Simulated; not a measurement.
# What HF and r²SCAN cost for C2NaOTe

C2NaOTe has 5 atoms, and is taken here with a charge of −1 and with spin multiplicity 1. A run at the r²SCAN-D4/def2-SVPD level (116 basis functions) took 2.8 s, on 2 threads of an Arm Neoverse V1.

Neighbour distances include: Na–Te 2.98 Å, Te–O 1.95 Å, C–Te 2.10 Å, Na–O 2.00 Å. Single points, run with an electronic-structure code. Each run used 2 threads of an Arm Neoverse V1.

| Method | Basis | Energy (hartree) | Wall time | Notes |
| --- | --- | --- | --- | --- |
| r²SCAN-D4 | def2-SVPD (116 functions) | −581.52766 | 2.8 s | no search from other starts; core potential |
| HF | STO-3G (51 functions) | −6855.37261 | 0.38 s |  |

No ratio is drawn from the two times, since the runs differ in settings.

The r²SCAN-D4/def2-SVPD run was launched with `dft run input.yaml --threads 2 --pin off --max-ram 4350MiB --events-out events.jsonl --progress --plain --runs-dir runs`.

Times are wall-clock times, each measured once on a host shared with other jobs, which makes it rough. The program was a development build of December 2026, and later builds may differ in speed. Unless noted, its times include a search for a lower state from other starts. Results belong to these settings; their convergence is not shown here.
